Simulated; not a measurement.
# What r²SCAN and CCSD(T) cost for C3H6BBrO

C3H6BBrO has 12 atoms, and is taken here as neutral and with spin multiplicity 1. A run at the CCSD(T)/def2-SVP level (132 basis functions) took 32 s, on 2 threads of an Intel Xeon Platinum 8259CL (Cascade Lake).

Neighbour distances include: C–Br 2.02 Å, B–Br 2.29 Å, C–O 1.42 Å, C–C 1.52 Å. Single points, run with an electronic-structure code. Each one ran with 2 threads of an Intel Xeon Platinum 8259CL (Cascade Lake).

| Method | Basis | Energy (hartree) | Correlation energy (hartree) | Wall time | Notes |
| --- | --- | --- | --- | --- | --- |
| MP2 | def2-TZVPP (287 functions) | −2790.18552 | −1.11346 | 19 s | 14 frozen orbitals |
| CCSD(T) | def2-SVP (132 functions) | −2789.49110 | −0.98324 | 32 s | 14 frozen orbitals |

No ratio is drawn from the two times, since the runs differ in settings.

Another geometry was used too. Neighbour distances include: C–Br 2.01 Å, B–Br 2.18 Å, C–O 1.43 Å, C–C 1.52 Å. Single point, run with an electronic-structure code. Settings: def2-SVP (132 functions); no search from other starts. r²SCAN-D4 took 3.3 s on 2 threads of an Intel Xeon Platinum 8259CL (Cascade Lake). Result: energy −2791.47970 hartree, HOMO–LUMO gap 4.42 eV.

The CCSD(T)/def2-SVP run was launched with `dft run input.yaml --threads 2 --pin off --max-ram 5220MiB --events-out events.jsonl --progress --plain --runs-dir runs`.

Each time is the wall time of a single run on a shared host, where other jobs can slow it. The times of the program are those of a development build of December 2026. Unless noted, its times include a search for a lower state from other starts. Results belong to these settings; their convergence is not shown here.
